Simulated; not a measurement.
How long does CCSD(T) take for C3H11AlClN?

C3H11AlClN (SMILES C[NH2+][Al-]([CH3])([CH3])[Cl]) has 17 atoms, and is taken here as neutral and with spin multiplicity 1. A run at the CCSD(T)/def2-SVP level (147 basis functions) needed 7.5 s, on 4 threads of an AMD EPYC 9R45 (Zen 5). Every run below took under ten seconds.

Neighbour distances include: Al–Cl 2.17 Å, Al–N 2.04 Å, Al–C 1.96 Å, C–N 1.47 Å. Single points, computed with an electronic-structure code. Each one ran with 4 threads of an AMD EPYC 9R45 (Zen 5).

Method     Basis                       Energy (hartree)  Correlation energy (hartree)  HOMO–LUMO gap (eV)  Dipole (D)  Wall time  Notes
BLYP-D4    def2-TZVPP (362 functions)  −878.46172        –                             4.92                –           1.6 s
revPBE-D4  def2-TZVPP (362 functions)  −878.37658        –                             5.10                –           1.6 s
B97M-V     def2-TZVPP (362 functions)  −878.35874        –                             5.57                –           5.5 s
r²SCAN-D4  def2-TZVPP (362 functions)  −878.37958        –                             5.98                5.81        3.1 s      also forces
HSE06-D4   def2-TZVPP (362 functions)  −878.04303        –                             6.39                –           3.0 s
PBE0-D4    def2-TZVPP (362 functions)  −878.06865        –                             7.16                –           2.6 s
ωB97X-V    def2-TZVPP (362 functions)  −878.38287        –                             11.40               –           6.0 s
PBE-QIDH   def2-TZVPP (362 functions)  −877.86876        –                             –                   –           4.7 s      14 frozen orbitals
MP2        def2-TZVPP (362 functions)  −877.13049        −1.03810                      –                   –           3.4 s      14 frozen orbitals
RPA@PBE    def2-TZVPP (362 functions)  −877.78518        −1.75343                      –                   –           4.3 s      14 frozen orbitals
CCSD(T)    def2-SVP (147 functions)    −876.57633        −0.92032                      –                   –           7.5 s      14 frozen orbitals

At the same numerical settings on the same kind of machine, PBE-QIDH/def2-TZVPP took about 2.8 times as long as BLYP-D4/def2-TZVPP, MP2/def2-TZVPP about 2.0 times and RPA@PBE/def2-TZVPP about 2.6 times. No ratio to BLYP-D4/def2-TZVPP is drawn for r²SCAN-D4/def2-TZVPP or CCSD(T)/def2-SVP, since the runs differ in settings.

The CCSD(T)/def2-SVP run was launched with:
    dft run in.yaml --threads 4 --pin off --events-out ev --progress --plain --max-ram 11315MiB

Each time is the wall time of a single run on a host shared with other jobs, which makes it rough. The program was a development build of December 2026, and later builds may differ in speed. Unless noted, its times include a search for a lower state from other starts. The results hold for the settings shown, and need not be converged.
